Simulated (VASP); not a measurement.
ErSCl at 2 levels of theory: results, times and hardware

The system is a crystal of composition ErSCl. A run at the r²SCAN+U level (6 atoms, 5×4×3 k mesh) took 31 min in VASP, with 4 MPI ranks on an Intel Xeon Platinum 8559C (Emerald Rapids).

Cell: 6 atoms, space group Pmmn, edges of 3.937, 5.309 and 7.840 Å, angles of 90°, 27.31 Å³ per atom. Single points with forces, stress and populations, run with VASP 6.6.1. Settings: a 5×4×3 k mesh; spin-polarised.

Method    Basis                    Gap (eV)  Pressure (GPa)  Largest force (eV/Å)  Wall time  Hardware                                                 Notes
LDA+U     PAW (Cl, Er, S), 600 eV  1.24      −3.0            0.233                 52 min     1 MPI rank, Intel Xeon                                   U = 5 eV on Er
r²SCAN+U  PAW (Cl, Er, S), 800 eV  2.27      0.5             0.081                 31 min     4 MPI ranks, Intel Xeon Platinum 8559C (Emerald Rapids)  U = 4 eV on Er; also fields on a grid

No cost ratio is given, since the runs differ in hardware and settings. The time of r²SCAN+U includes a first step with PBE, which took 8.1 min. A busy host probably lengthened the run of r²SCAN+U.

Each step of the r²SCAN+U run was launched with:
    mpirun -np 4 vasp_std > vasp.out

Times are wall-clock times, each measured once on a host shared with other jobs, which makes it rough. Gaps are read on the k mesh, which can miss the band edges. Some runs may not have reached the lowest state. Results belong to these settings; their convergence is not shown here.
